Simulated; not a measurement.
# How long does CCSD(T) take for C6H15NSi?

C6H15NSi (SMILES C=CCN([SiH3])C(C)C) has 23 atoms, and is taken here as neutral and with spin multiplicity 1. A run at the CCSD(T)/def2-TZVPP level (469 basis functions) finished in 35 s, on one NVIDIA H100 GPU and 4 threads of an AMD EPYC 7R13 (Zen 3).

Neighbour distances include: Si–N 1.72 Å, C–N 1.46 Å, C–C 1.32 to 1.53 Å, Si–H 1.49 to 1.50 Å. Single points, run with an electronic-structure code. Each run used one NVIDIA H100 GPU and 4 threads of an AMD EPYC 7R13 (Zen 3).

| Method | Basis | Energy (hartree) | Correlation energy (hartree) | HOMO–LUMO gap (eV) | Dipole (D) | Wall time | Notes |
| --- | --- | --- | --- | --- | --- | --- | --- |
| LDA | def2-TZVPP (469 functions) | −578.14340 | – | 4.13 | – | 8.0 s |  |
| revPBE-D4 | def2-TZVPP (469 functions) | −581.91444 | – | 4.30 | – | 8.5 s |  |
| B97M-V | def2-TZVPP (469 functions) | −581.93757 | – | 4.94 | – | 6.0 s |  |
| r²SCAN-D4 | def2-TZVPP (469 functions) | −581.80629 | – | 4.73 | 1.27 | 9.0 s | also forces |
| CAM-B3LYP-D4 | def2-TZVPP (469 functions) | −581.87088 | – | 9.04 | – | 10 s |  |
| HSE06-D4 | def2-TZVPP (469 functions) | −581.51810 | – | 5.78 | – | 12 s |  |
| PBE0-D4 | def2-TZVPP (469 functions) | −581.54416 | – | 6.56 | – | 6.5 s |  |
| PBE-QIDH | def2-TZVPP (469 functions) | −581.40514 | – | – | – | 6.0 s | 12 frozen orbitals |
| MP2 | def2-QZVPP (919 functions) | −580.90193 | −1.45471 | – | – | 13 s | 12 frozen orbitals |
| RPA@PBE | def2-TZVPP (469 functions) | −581.65013 | −2.31244 | – | – | 4.9 s | 12 frozen orbitals |
| CCSD(T) | def2-TZVPP (469 functions) | −580.93521 | −1.51083 | – | – | 35 s | 12 frozen orbitals |

No ratio to LDA/def2-TZVPP is drawn for the higher levels, because of different settings or a GPU on a shared host.

The CCSD(T)/def2-TZVPP run was launched with `dft run in.yaml --threads 4 --pin off --events-out ev --progress --plain --max-ram 66560MiB --backend cuda --devices 0, --max-vram 37GiB`.

Times are wall-clock times, each measured once on a host shared with other jobs, which makes it rough. Other jobs may have used the GPU too. The times of the program are those of a development build of December 2026. Unless noted, its times include a search for a lower state from other starts. Results belong to these settings; their convergence is not shown here.
